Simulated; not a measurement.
# How long does HSE06 take for Cd2SiO4?

The system is a crystal of composition Cd2SiO4. A run at the HSE06 level (14 atoms, 4×4×4 k mesh) finished in 2.1 min, on one NVIDIA H100 GPU and 2 threads of an AMD EPYC 7R13 (Zen 3). Every run below took under five minutes.

Cell: 14 atoms, space group Fddd, edges of 7.701, 6.653 and 5.755 Å, angles of 76.3°, 57.1° and 46.6°, 12.51 Å³ per atom. Single points with forces, stress and bands on a path, computed with an electronic-structure code. Settings: no spin polarisation. Each run used one NVIDIA H100 GPU and 2 threads of an AMD EPYC 7R13 (Zen 3).
- PBE (plane waves to 420 eV with PAW; 6×6×6 mesh): 9.9 s; gap 1.66 eV, pressure 5.6 GPa, largest force 0.335 eV/Å
- r²SCAN (plane waves to 500 eV with PAW; 6×6×6 mesh; also fields on a grid): 20 s; gap 2.18 eV, pressure 0.0 GPa, largest force 0.001 eV/Å
- HSE06 (plane waves to 420 eV with PAW; 4×4×4 mesh): 2.1 min; gap 3.22 eV, pressure 0.3 GPa, largest force 0.099 eV/Å
- PBE0 (plane waves to 420 eV with PAW; 4×4×4 mesh): 4.3 min; gap 3.94 eV, pressure 0.1 GPa, largest force 0.103 eV/Å

No ratio to PBE is drawn for r²SCAN, HSE06 or PBE0, since the runs differ in settings.

Starting cell: 14 atoms, space group Fddd, edges of 7.790, 6.704 and 5.865 Å, angles of 76.3°, 56.7° and 47°, 13.04 Å³ per atom. Relaxation of cell and atoms, computed with an electronic-structure code. Further output: fields on a grid. Settings: plane waves to 500 eV with PAW; a 6×6×6 k mesh; no spin polarisation. r²SCAN took 35 s on one NVIDIA H100 GPU and 2 threads of an AMD EPYC 7R13 (Zen 3). Result: relaxed volume 12.51 Å³/atom, gap 2.18 eV.

Each time is the wall time of a single run on a shared host, where other jobs can slow it. Other jobs may have used the GPU too. The times of the program are those of a development build of December 2026. Gaps are read on the k mesh, which can miss the band edges. Results belong to these settings; their convergence is not shown here.
